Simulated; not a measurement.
# The cost of calculations on KPbBr3

KPbBr3 has 5 atoms, and is taken here with a charge of +1 and with spin multiplicity 2. A run at the PBE0-D4/def2-TZVP level (227 basis functions) finished in 72 s, on 4 threads of an Intel Xeon Platinum 8259CL (Cascade Lake). Every run below took under five minutes.

Neighbour distances: Pb–Br 2.79 Å, K–Pb 3.78 Å, K–Br 3.21 Å. Single points, run with an electronic-structure code. Settings: def2-TZVP (227 functions); unrestricted; no search from other starts; core potential. Each run used 4 threads of an Intel Xeon Platinum 8259CL (Cascade Lake).

| Method | Energy (hartree) | Wall time | Notes |
| --- | --- | --- | --- |
| PBE-D4 | −8513.89492 | 33 s | started from an earlier run |
| r²SCAN-D4 | −8515.24191 | 1.8 min | started from an earlier run |
| PBE0-D4 | −8514.16091 | 72 s |  |

No ratio to PBE-D4 is drawn for r²SCAN-D4 or PBE0-D4, because of different settings or a start from an earlier run.

The PBE0-D4 run was launched with `dft run in.yaml --threads 4 --pin off --events-out ev --progress --plain --max-ram 8704MiB`.

Times are wall-clock times, each measured once on a host shared with other jobs, which makes it rough. The program was a development build of December 2026, and later builds may differ in speed. Results belong to these settings; their convergence is not shown here.
